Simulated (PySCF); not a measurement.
# How long does PBE0 take for C4H9NOSi?

C4H9NOSi (SMILES CCC(=O)C=N[SiH3]) has 16 atoms, and is taken here as neutral and with spin multiplicity 1. A run at the PBE0/def2-SVP level (147 basis functions) needed 27 s in PySCF, on 1 thread of an Intel Xeon at 2.5 GHz.

Neighbour distances include: Si–N 1.72 Å, C–O 1.21 Å, C–N 1.25 Å, C–C 1.50 to 1.53 Å. Single points, run with PySCF 2.14.0 (with in-house routines). Settings: def2-SVP (147 functions); density fitting. Hardware for each run: 1 thread of an Intel Xeon at 2.5 GHz.

| Method | Energy (hartree) | HOMO–LUMO gap (eV) | Dipole (D) | Wall time | Notes |
| --- | --- | --- | --- | --- | --- |
| PBE | −576.47784 | 2.21 | 2.49 | 26 s | continuum solvent, tetrahydrofuran |
| PBE0 | −576.53030 | 4.70 | 2.44 | 27 s | continuum solvent, benzene |

No ratio is drawn from the two times, since the runs differ in settings.

Each time is the wall time of a single run on a shared host, where other jobs can slow it. Results belong to these settings; their convergence is not shown here.
